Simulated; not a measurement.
# TiH2O2IF: results and run times by method

TiH2O2IF (SMILES [OH][Ti]([OH])([F])[I]) has 7 atoms, and is taken here as neutral and with spin multiplicity 1. A run at the CCSD(T)/def2-TZVPP level (235 basis functions) finished in 5.1 min, on 4 threads of an Arm Neoverse V2.

Neighbour distances: Ti–I 2.59 Å, Ti–F 1.75 Å, Ti–O 1.76 to 1.77 Å, O–H 0.96 Å. Single points, run with an electronic-structure code. Settings: core potential. Each one ran with 4 threads of an Arm Neoverse V2.

| Method | Basis | Energy (hartree) | Correlation energy (hartree) | HOMO–LUMO gap (eV) | Dipole (D) | Wall time | Notes |
| --- | --- | --- | --- | --- | --- | --- | --- |
| BLYP-D4 | def2-TZVPP (235 functions) | −1399.02314 | – | 3.02 | – | 2.1 s |  |
| revPBE-D4 | def2-TZVPP (235 functions) | −1398.93059 | – | 3.11 | – | 2.1 s |  |
| B97M-V | def2-TZVPP (235 functions) | −1398.73485 | – | 3.45 | – | 9.0 s |  |
| r²SCAN-D4 | def2-TZVPP (235 functions) | −1399.03499 | – | 3.44 | 3.21 | 4.7 s | also forces |
| HF | def2-TZVPP (235 functions) | −1395.74788 | – | – | 3.35 | 3.1 s | also forces |
| HSE06-D4 | def2-TZVPP (235 functions) | −1398.58055 | – | 4.38 | – | 3.5 s |  |
| PBE0-D4 | def2-TZVPP (235 functions) | −1398.60094 | – | 5.15 | – | 3.0 s |  |
| r²SCANh-D4 | def2-TZVPP (235 functions) | −1398.98921 | – | 4.21 | – | 5.5 s |  |
| PBE-QIDH | def2-TZVPP (235 functions) | −1398.29636 | – | – | – | 6.0 s | 12 frozen orbitals |
| MP2 | def2-QZVPP (406 functions) | −1397.71199 | −1.93629 | – | – | 14 s | 12 frozen orbitals |
| RPA@PBE | def2-TZVPP (235 functions) | −1398.00936 | −2.38379 | – | – | 6.5 s | 12 frozen orbitals |
| CCSD(T) | def2-TZVPP (235 functions) | −1397.44373 | −1.69583 | – | – | 5.1 min | 12 frozen orbitals |

At the same numerical settings on the same kind of machine, PBE-QIDH/def2-TZVPP took about 2.8 times as long as BLYP-D4/def2-TZVPP, RPA@PBE/def2-TZVPP about 3.0 times and CCSD(T)/def2-TZVPP about 140 times. No ratio to BLYP-D4/def2-TZVPP is drawn for r²SCAN-D4/def2-TZVPP or MP2/def2-QZVPP, since the runs differ in settings.

The CCSD(T)/def2-TZVPP run was launched with `dft run in.yaml --threads 4 --pin off --events-out ev --progress --plain --max-ram 10444MiB`.

Each time is the wall time of a single run on a host shared with other jobs, which makes it rough. The program was a development build of December 2026, and later builds may differ in speed. Unless noted, its times include a search for a lower state from other starts. The results hold for the settings shown, and need not be converged.
